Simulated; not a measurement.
# How long does CCSDT(Q) take for HfN?

HfN has 2 atoms, and is taken here as neutral and with spin multiplicity 6, which need not be its ground state. A run at the CCSDT(Q)/def2-TZVPP level (87 basis functions) needed 37 s, on one NVIDIA H100 GPU and 2 threads of an AMD EPYC 7R13 (Zen 3). Every run below took under five minutes.

Neighbour distances: Hf–N 1.79 Å. Single points, run with an electronic-structure code. Settings: core potential.

| Method | Basis | Energy (hartree) | Correlation energy (hartree) | Wall time | Hardware | Notes |
| --- | --- | --- | --- | --- | --- | --- |
| BLYP | def2-QZVPP (138 functions) | −102.45114 | – | 11 s | 1 × NVIDIA H100 + 2 threads, AMD EPYC 7R13 (Zen 3) | unrestricted |
| PBE | def2-QZVPP (138 functions) | −102.44114 | – | 11 s | 1 × NVIDIA H100 + 2 threads, AMD EPYC 7R13 (Zen 3) | unrestricted |
| B97M-V | def2-QZVPP (138 functions) | −102.47638 | – | 24 s | 1 × NVIDIA H100 + 2 threads, AMD EPYC 7R13 (Zen 3) | unrestricted |
| r²SCAN | def2-QZVPP (138 functions) | −102.48411 | – | 20 s | 1 × NVIDIA H100 + 2 threads, AMD EPYC 7R13 (Zen 3) | unrestricted |
| HF | def2-QZVPP (138 functions) | −101.73915 | – | 28 s | 1 thread, AMD EPYC 7R13 (Zen 3) | unrestricted |
| B3LYP | def2-QZVPP (138 functions) | −102.49715 | – | 11 s | 1 × NVIDIA H100 + 2 threads, AMD EPYC 7R13 (Zen 3) | unrestricted |
| PBE0 | def2-QZVPP (138 functions) | −102.41253 | – | 5.5 s | 1 × NVIDIA H100 + 2 threads, AMD EPYC 7R13 (Zen 3) | unrestricted |
| ωB97M-V | def2-QZVPP (138 functions) | −102.38088 | – | 17 s | 1 × NVIDIA H100 + 2 threads, AMD EPYC 7R13 (Zen 3) | unrestricted |
| B2PLYP | def2-QZVPP (138 functions) | −102.26833 | – | 9.0 s | 1 × NVIDIA H100 + 2 threads, AMD EPYC 7R13 (Zen 3) | 5 frozen orbitals; unrestricted |
| MP2 | def2-mTZVP (55 functions) | −101.83607 | −0.13849 | 33 s | 1 thread, Intel Xeon Platinum 8375C (Ice Lake) | 5 frozen orbitals; restricted open-shell |
| RPA@PBE | def2-TZVPP (87 functions) | −102.07734 | −0.37597 | 33 s | 1 thread, AMD EPYC 7R13 (Zen 3) | 5 frozen orbitals; unrestricted |
| CCSD(T) | def2-QZVPP (138 functions) | −101.95267 | −0.21351 | 76 s | 1 × NVIDIA H100 + 2 threads, AMD EPYC 7R13 (Zen 3) | 5 frozen orbitals; unrestricted |
| CCSDT(Q) | def2-TZVPP (87 functions) | −101.93763 | −0.20270 | 37 s | 1 × NVIDIA H100 + 2 threads, AMD EPYC 7R13 (Zen 3) | 5 frozen orbitals; unrestricted |

No ratio to PBE/def2-QZVPP is drawn for the higher levels, because of different hardware or settings or searches for a lower state. The T1 diagnostic reaches 0.056, so coupled cluster is less dependable here than usual.

The CCSDT(Q)/def2-TZVPP run was launched with `dft run in.yaml --threads 2 --pin off --events-out ev --progress --plain --max-ram 15360MiB --backend cuda --devices 0, --max-vram 18GiB`.

Times are wall-clock times, each measured once on a host shared with other jobs, which makes it rough. Other jobs may have used the GPU too. The program was a development build of December 2026, and later builds may differ in speed. Unless noted, its times include a search for a lower state from other starts. The results hold for the settings shown, and need not be converged.
